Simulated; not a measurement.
# Timings for C2H8SeZn: PBE, CCSD(T) and more

C2H8SeZn has 12 atoms, and is taken here as neutral and with spin multiplicity 1. A run at the CCSD(T)/def2-TZVPP level (286 basis functions) needed 7.0 s, on one NVIDIA H100 GPU and 4 threads of an AMD EPYC 7R13 (Zen 3). Every run below took under a minute.

Neighbour distances: Zn–Se 2.30 Å, Zn–C 1.94 Å, Se–H 1.47 Å, C–H 1.09 Å. No bond of normal length joins CH4SeZn and CH4, which come within 2.84 Å. The geometry need not be a minimum. Single points, computed with an electronic-structure code.

| Method | Basis | Energy (hartree) | Correlation energy (hartree) | HOMO–LUMO gap (eV) | Wall time | Hardware | Notes |
| --- | --- | --- | --- | --- | --- | --- | --- |
| BLYP-D4 | def2-TZVPP (286 functions) | −4262.12453 | – | – | 2.9 s | 4 threads, AMD EPYC 7R13 (Zen 3) |  |
| PBE-D4 | def2-TZVPP (286 functions) | −4261.29893 | – | – | 2.7 s | 4 threads, AMD EPYC 7R13 (Zen 3) |  |
| B97M-V | def2-TZVPP (286 functions) | −4261.25192 | – | – | 9.5 s | 4 threads, AMD EPYC 7R13 (Zen 3) |  |
| r²SCAN-D4 | def2-TZVPP (286 functions) | −4261.96857 | – | – | 6.5 s | 4 threads, AMD EPYC 7R13 (Zen 3) |  |
| HF | STO-3G (54 functions) | −4210.25339 | – | – | 2.0 s | 4 threads, AMD EPYC 7R13 (Zen 3) |  |
| B3LYP-D4 | def2-TZVPP (286 functions) | −4262.15671 | – | – | 4.5 s | 4 threads, AMD EPYC 7R13 (Zen 3) |  |
| PBE0-D4 | def2-TZVPP (286 functions) | −4261.41294 | – | 6.40 | 4.3 s | 4 threads, AMD EPYC 7R13 (Zen 3) |  |
| ωB97M-V | def2-TZVPP (286 functions) | −4261.74683 | – | – | 10 s | 4 threads, AMD EPYC 7R13 (Zen 3) |  |
| B2PLYP | def2-TZVPP (286 functions) | −4261.30244 | – | – | 8.1 s | 4 threads, AMD EPYC 7R13 (Zen 3) | 20 frozen orbitals |
| MP2 | def2-QZVPP (543 functions) | −4259.73082 | −1.53163 | – | 5.5 s | 1 × NVIDIA H100 + 4 threads, AMD EPYC 7R13 (Zen 3) | 20 frozen orbitals |
| RPA@PBE | def2-TZVPP (286 functions) | −4259.76354 | −1.73156 | – | 8.0 s | 4 threads, AMD EPYC 7R13 (Zen 3) | 20 frozen orbitals |
| CCSD(T) | def2-TZVPP (286 functions) | −4259.30597 | −1.19999 | – | 7.0 s | 1 × NVIDIA H100 + 4 threads, AMD EPYC 7R13 (Zen 3) | 20 frozen orbitals |

With matching settings and hardware, PBE0-D4/def2-TZVPP took about 0.45 times as long as B97M-V/def2-TZVPP. A ratio under one can come from fewer iterations or a quieter host. No ratio to B97M-V/def2-TZVPP is drawn for the other higher levels, because of different hardware or settings or possibly different loads on the hosts. A busy host probably lengthened the run of HF/STO-3G.

Neighbour distances at the start: Zn–Se 2.84 Å, Zn–C 1.95 to 1.99 Å, Se–H 1.43 to 1.47 Å, C–H 1.08 to 1.10 Å. Geometry optimisation, run with an electronic-structure code. Settings: def2-TZVP (206 functions). PBE0-D4 took 44 s on one NVIDIA H100 GPU and 4 threads of an AMD EPYC 7R13 (Zen 3). Result: energy −4261.35930 hartree, dipole 1.48 D.

The CCSD(T)/def2-TZVPP run was launched with `dft run in.yaml --threads 4 --pin off --events-out ev --progress --plain --max-ram 41984MiB --backend cuda --devices 0, --max-vram 37GiB`.

Each time is the wall time of a single run on a host shared with other jobs, which makes it rough. Other jobs may have used the GPU too. The program was a development build of December 2026, and later builds may differ in speed. Unless noted, its times include a search for a lower state from other starts. The results hold for the settings shown, and need not be converged.
